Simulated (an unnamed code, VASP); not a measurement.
Timings for K2Pb3C3O9F2: PBE and r²SCAN

The system is a periodic cell of composition K2Pb3C3O9F2. A run at the r²SCAN level (38 atoms, 5×5×1 k mesh) took 2.1 min in the unnamed code, on 1 thread of an Arm Neoverse V1.

Cell: 38 atoms, space group P6_3/mmc, edges of 5.376, 5.376 and 23.621 Å, angles of 90°, 90° and 120°, 15.56 Å³ per atom. Single points with forces, stress, populations and field gradients, computed with the unnamed code. Settings: a 5×5×1 k mesh; no spin polarisation. Each one ran with 1 thread of an Arm Neoverse V1.

Method  Basis        Gap (eV)  Pressure (GPa)  Largest force (eV/Å)  Wall time  Notes
PBE     PAW, 420 eV  3.31      −0.5            0.354                 72 s       also fields on a grid
r²SCAN  PAW, 500 eV  3.88      −3.9            0.832                 2.1 min

No cost ratio is given, since the runs differ in settings.

The cell is the same as above. Single point with forces, stress and field gradients, computed with VASP 6.6.1. Settings: plane waves to 580 eV with PAW (C, F, K_sv, O, Pb_d); a 5×5×1 k mesh; no spin polarisation. r²SCAN result: gap 3.87 eV, pressure −3.3 GPa, largest force 0.497 eV/Å.

The r²SCAN (unnamed code) run was launched with:
    dft run input.yaml --threads 1 --pin off --max-ram 3072MiB --backend cpu --events-out ev --progress --plain --runs-dir out

Each time is the wall time of a single run on a host shared with other jobs, which makes it rough. The times of the unnamed code are those of a development build of December 2026. Gaps are read on the k mesh, which can miss the band edges. Results belong to these settings; their convergence is not shown here.
